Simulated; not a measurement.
# CH7SbSn: results and run times by method

CH7SbSn (SMILES [CH3][SnH2][SbH2]) has 10 atoms, and is taken here as neutral and with spin multiplicity 1. A run at the CCSD(T)/def2-SVP level (101 basis functions) took 12 s, on 2 threads of an Intel Xeon at 2.7 GHz.

Neighbour distances include: Sn–Sb 2.84 Å, Sn–C 2.18 Å, Sb–H 1.72 to 1.73 Å, Sn–H 1.73 Å. Single points, run with an electronic-structure code. Settings: core potential. Hardware for each run: 2 threads of an Intel Xeon at 2.7 GHz.

| Method | Basis | Energy (hartree) | Correlation energy (hartree) | HOMO–LUMO gap (eV) | Dipole (D) | Wall time | Notes |
| --- | --- | --- | --- | --- | --- | --- | --- |
| PBE0 | def2-TZVPD (212 functions) | −496.83186 | – | 6.07 | 0.84 | 7.2 s | also forces |
| MP2 | def2-TZVPP (229 functions) | −495.43456 | −0.87676 | – | – | 8.7 s | 9 frozen orbitals |
| CCSD(T) | def2-SVP (101 functions) | −494.95285 | −0.45876 | – | – | 12 s | 9 frozen orbitals |

No ratio to PBE0/def2-TZVPD is drawn for MP2/def2-TZVPP or CCSD(T)/def2-SVP, since the runs differ in settings.

Another geometry was used too. Neighbour distances include: Sn–Sb 2.77 Å, Sn–C 2.19 Å, Sb–H 1.70 Å, Sn–H 1.70 Å. Single point, run with an electronic-structure code. Settings: def2-SVP (101 functions); no search from other starts; core potential. r²SCAN-D4 took 2.0 s on 2 threads of an Intel Xeon at 2.7 GHz. Result: energy −496.95178 hartree.

The CCSD(T)/def2-SVP run was launched with `dft run input.yaml --threads 2 --pin off --max-ram 4350MiB --events-out events.jsonl --progress --plain --runs-dir runs`.

Times are wall-clock times, each measured once on a host shared with other jobs, which makes it rough. The program was a development build of December 2026, and later builds may differ in speed. Unless noted, its times include a search for a lower state from other starts. The results hold for the settings shown, and need not be converged.
